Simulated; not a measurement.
# W35Te73 at 2 levels of theory: results, times and hardware

The system is a slab of composition W35Te73. A run at the HSE06 level (108 atoms, 1×1×1 k mesh) needed 14 min, on one NVIDIA H100 GPU and 10 threads of an AMD EPYC 7R13 (Zen 3).

Cell: 108 atoms, edges of 20.973, 20.973 and 18.000 Å, angles of 90°, 90° and 120°. Single point with forces, populations and analysis of states, computed with an electronic-structure code. Settings: plane waves to 420 eV with PAW; a 1×1×1 k mesh; no spin polarisation. HSE06 took 14 min on one NVIDIA H100 GPU and 10 threads of an AMD EPYC 7R13 (Zen 3). Result: gap 0.70 eV, largest force 0.438 eV/Å.

Starting cell: 108 atoms, edges of 20.973, 20.973 and 18.000 Å, angles of 90°, 90° and 120°. Its atoms' positions may differ from those above. Relaxation of the atoms, computed with an electronic-structure code. Further output: populations. Settings: plane waves to 420 eV with PAW; a 1×1×1 k mesh; no spin polarisation. PBEsol took 40 s on one NVIDIA H100 GPU and 10 threads of an AMD EPYC 7R13 (Zen 3). Result: gap 0.32 eV.

The HSE06 run was launched with `dft run in.yaml --threads 10 --pin off --max-ram 102600MiB --runs-dir r --events-out ev --progress --plain --backend cuda --devices 0, --max-vram 75GiB`.

Each time is the wall time of a single run on a host shared with other jobs, which makes it rough. Other jobs may have used the GPU too. The program was a development build of December 2026, and later builds may differ in speed. Gaps lie between the cell's highest filled and lowest empty level on the k mesh. The results hold for the settings shown, and need not be converged.
